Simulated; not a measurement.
# The cost of calculations on C4H12S4Ti

C4H12S4Ti (SMILES C[S][Ti]([S]C)([S]C)[S]C) has 21 atoms, and is taken here as neutral and with spin multiplicity 1. A run at the CCSD(T)/def2-TZVPP level (524 basis functions) finished in 83 s, on one NVIDIA H100 GPU and 4 threads of an AMD EPYC 7R13 (Zen 3).

Neighbour distances: Ti–S 2.27 Å, C–S 1.82 Å, C–H 1.09 Å. Single points, computed with an electronic-structure code. Each run used one NVIDIA H100 GPU and 4 threads of an AMD EPYC 7R13 (Zen 3).

| Method | Basis | Energy (hartree) | Correlation energy (hartree) | HOMO–LUMO gap (eV) | Dipole (D) | Wall time | Notes |
| --- | --- | --- | --- | --- | --- | --- | --- |
| BLYP-D4 | def2-TZVPP (524 functions) | −2602.14065 | – | 2.43 | – | 2.9 s |  |
| revPBE-D4 | def2-TZVPP (524 functions) | −2601.79507 | – | 2.46 | – | 2.5 s |  |
| B97M-V | def2-TZVPP (524 functions) | −2601.54953 | – | 2.83 | – | 4.3 s |  |
| r²SCAN-D4 | def2-TZVPP (524 functions) | −2601.93774 | – | 2.73 | 0.02 | 4.5 s | also forces |
| HSE06-D4 | def2-TZVPP (524 functions) | −2601.16617 | – | 3.62 | – | 4.0 s |  |
| PBE0-D4 | def2-TZVPP (524 functions) | −2601.21464 | – | 4.38 | – | 2.4 s |  |
| r²SCAN0-D4 | def2-TZVPP (524 functions) | −2601.85822 | – | 4.60 | – | 3.2 s |  |
| B2PLYP | def2-TZVPP (524 functions) | −2601.33205 | – | – | – | 5.0 s | 29 frozen orbitals |
| MP2 | def2-QZVPP (961 functions) | −2599.30207 | −2.02911 | – | – | 10 s | 29 frozen orbitals |
| RPA@PBE | def2-TZVPP (524 functions) | −2600.14268 | −3.09997 | – | – | 5.5 s | 29 frozen orbitals |
| CCSD(T) | def2-TZVPP (524 functions) | −2599.27894 | −2.07282 | – | – | 83 s | 29 frozen orbitals |

No ratio to BLYP-D4/def2-TZVPP is drawn for the higher levels, because of different settings or a GPU on a shared host.

The CCSD(T)/def2-TZVPP run was launched with `dft run in.yaml --threads 4 --pin off --events-out ev --progress --plain --max-ram 46080MiB --backend cuda --devices 0, --max-vram 37GiB`.

Each time is the wall time of a single run on a shared host, where other jobs can slow it. Other jobs may have used the GPU too. The times of the program are those of a development build of December 2026. Unless noted, its times include a search for a lower state from other starts. Results belong to these settings; their convergence is not shown here.
